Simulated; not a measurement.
# SiH2SO2: results and run times by method

SiH2SO2 has 6 atoms, and is taken here as neutral and with spin multiplicity 1. A run at the CCSD(T)/def2-TZVPP level (174 basis functions) needed 42 s, on 2 threads of an Arm Neoverse V2.

Neighbour distances include: Si–S 2.10 Å, Si–O 1.73 Å, O–O 1.45 Å, S–H 1.35 Å. Single points, computed with an electronic-structure code. Settings: def2-TZVPP (174 functions). Each one ran with 2 threads of an Arm Neoverse V2.
- PBE-D4: 1.9 s; energy −838.83987 hartree
- r²SCAN-D4: 4.1 s; energy −839.17107 hartree
- B3LYP-D4: 2.8 s; energy −839.34458 hartree
- PBE0-D4: 2.6 s; energy −838.87921 hartree, HOMO–LUMO gap 4.02 eV
- ωB97M-V: 8.5 s; energy −839.21963 hartree
- CCSD(T) (12 frozen orbitals): 42 s; energy −838.11899 hartree, correlation energy −0.81310 hartree

At the same numerical settings on the same kind of machine, r²SCAN-D4 took about 2.2 times as long as PBE-D4, ωB97M-V about 4.5 times and CCSD(T) about 22 times.

The CCSD(T) run was launched with `dft run in.yaml --threads 2 --pin off --events-out ev --progress --plain --max-ram 4352MiB`.

Times are wall-clock times, each measured once on a host shared with other jobs, which makes it rough. The times of the program are those of a development build of December 2026. Unless noted, its times include a search for a lower state from other starts. The results hold for the settings shown, and need not be converged.
